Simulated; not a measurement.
# How long does CCSD(T) take for CH5BOS?

CH5BOS (SMILES BSCO) has 9 atoms, and is taken here as neutral and with spin multiplicity 1. A run at the CCSD(T)/def2-TZVPP level (205 basis functions) finished in 71 s, on 2 threads of an Arm Neoverse V1.

Neighbour distances include: C–S 1.83 Å, B–S 1.75 Å, C–O 1.39 Å, O–H 0.96 Å. Single points, run with an electronic-structure code. Each one ran with 2 threads of an Arm Neoverse V1.

| Method | Basis | Energy (hartree) | Correlation energy (hartree) | HOMO–LUMO gap (eV) | Dipole (D) | Wall time | Notes |
| --- | --- | --- | --- | --- | --- | --- | --- |
| BLYP-D4 | def2-TZVPP (205 functions) | −539.41151 | – | 4.54 | – | 2.5 s |  |
| revPBE-D4 | def2-TZVPP (205 functions) | −539.35450 | – | 4.54 | – | 2.2 s |  |
| B97M-V | def2-TZVPP (205 functions) | −539.33603 | – | 5.16 | – | 11 s |  |
| r²SCAN-D4 | def2-TZVPP (205 functions) | −539.34394 | – | 5.09 | 1.26 | 5.5 s | also forces |
| CAM-B3LYP-D4 | def2-TZVPP (205 functions) | −539.39951 | – | 9.20 | – | 3.4 s |  |
| HSE06-D4 | def2-TZVPP (205 functions) | −539.13447 | – | 6.00 | – | 3.3 s |  |
| PBE0-D4 | def2-TZVPP (205 functions) | −539.14995 | – | 6.78 | – | 3.0 s |  |
| B2PLYP | def2-TZVPP (205 functions) | −539.20885 | – | – | – | 5.5 s | 8 frozen orbitals |
| MP2 | def2-QZVPP (391 functions) | −538.69182 | −0.74720 | – | – | 21 s | 8 frozen orbitals |
| RPA@PBE | def2-TZVPP (205 functions) | −539.03542 | −1.15630 | – | – | 4.9 s | 8 frozen orbitals |
| CCSD(T) | def2-TZVPP (205 functions) | −538.69119 | −0.76448 | – | – | 71 s | 8 frozen orbitals |

On like hardware and at like settings, B2PLYP/def2-TZVPP took about 2.2 times as long as BLYP-D4/def2-TZVPP, RPA@PBE/def2-TZVPP about 2.0 times and CCSD(T)/def2-TZVPP about 29 times. No ratio to BLYP-D4/def2-TZVPP is drawn for r²SCAN-D4/def2-TZVPP or MP2/def2-QZVPP, since the runs differ in settings.

The CCSD(T)/def2-TZVPP run was launched with `dft run in.yaml --threads 2 --pin off --events-out ev --progress --plain --max-ram 4352MiB`.

Each time is the wall time of a single run on a host shared with other jobs, which makes it rough. The program was a development build of December 2026, and later builds may differ in speed. Unless noted, its times include a search for a lower state from other starts. The results hold for the settings shown, and need not be converged.
